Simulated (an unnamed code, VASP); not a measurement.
# Timings for Rb3VS4: PBE and r²SCAN

The system is a periodic cell of composition Rb3VS4. A run at the r²SCAN level (32 atoms, 3×3×3 k mesh) took 6.4 min in VASP, on one NVIDIA H100 GPU and 4 MPI ranks on an AMD EPYC 7R13 (Zen 3).

Cell: 32 atoms, space group Pnma, edges of 9.396, 10.889 and 9.364 Å, angles of 90°, 29.94 Å³ per atom. Single point with forces, stress and field gradients, run with VASP 6.6.1. Settings: plane waves to 440 eV with PAW (Rb_sv, S, V_sv); a 3×3×3 k mesh; no spin polarisation. r²SCAN took 6.4 min on one NVIDIA H100 GPU and 4 MPI ranks on an AMD EPYC 7R13 (Zen 3). Result: gap 1.97 eV, pressure 0.3 GPa, largest force 0.180 eV/Å.

The time of r²SCAN includes a first step with PBE, which took 3.4 min. A busy host probably lengthened the run of r²SCAN.

Starting cell: 32 atoms, space group Pnma, edges of 9.469, 11.020 and 9.458 Å, angles of 90°, 30.84 Å³ per atom. Relaxation of cell and atoms, computed with the unnamed code. Settings: plane waves to 420 eV with PAW; a 4×2×4 k mesh; no spin polarisation; PBE. Result: relaxed volume 31.94 Å³/atom, gap 1.71 eV.

Each step of the r²SCAN run was launched with `mpirun -np 4 vasp_std > vasp.out`.

Times are wall-clock times, each measured once on a host shared with other jobs, which makes it rough. Other jobs may have used the GPU too. The unnamed code was a development build of December 2026. Gaps are read on the k mesh, which can miss the band edges. The results hold for the settings shown, and need not be converged.
